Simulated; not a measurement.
# Ba2H3I at 2 levels of theory: results, times and hardware

The system is a crystal of composition Ba2H3I. A relaxation of cell and atoms at the r²SCAN+rVV10 level (6 atoms, 6×6×6 k mesh) needed 1.8 min, on 2 threads of an Arm Neoverse V1. Every run below took under five minutes.

Starting cell: 6 atoms, space group R-3m, edges of 8.045 Å, angles of 40.7°, 33.33 Å³ per atom. Relaxation of cell and atoms, run with an electronic-structure code. Settings: plane waves to 500 eV with PAW; a 6×6×6 k mesh; no spin polarisation. r²SCAN+rVV10 took 1.8 min on 2 threads of an Arm Neoverse V1. Result: relaxed volume 34.30 Å³/atom, gap 2.37 eV.

Starting cell: 6 atoms, space group R-3m, edges of 5.689 Å, angles of 65.1°, 24.12 Å³ per atom. Relaxation of cell and atoms, computed with an electronic-structure code. Settings: plane waves to 420 eV with PAW; a 4×4×4 k mesh; no spin polarisation. PBEsol took 66 s on 2 threads of an Arm Neoverse V1. Result: relaxed volume 33.33 Å³/atom, gap 2.01 eV.

The r²SCAN+rVV10 run was launched with `dft run input.yaml --threads 2 --pin off --max-ram 2211MiB --backend cpu --events-out ev --progress --plain --runs-dir out`.

Times are wall-clock times, each measured once on a shared host, where other jobs can slow it. The times of the program are those of a development build of December 2026. Gaps are read on the k mesh, which can miss the band edges. Results belong to these settings; their convergence is not shown here.
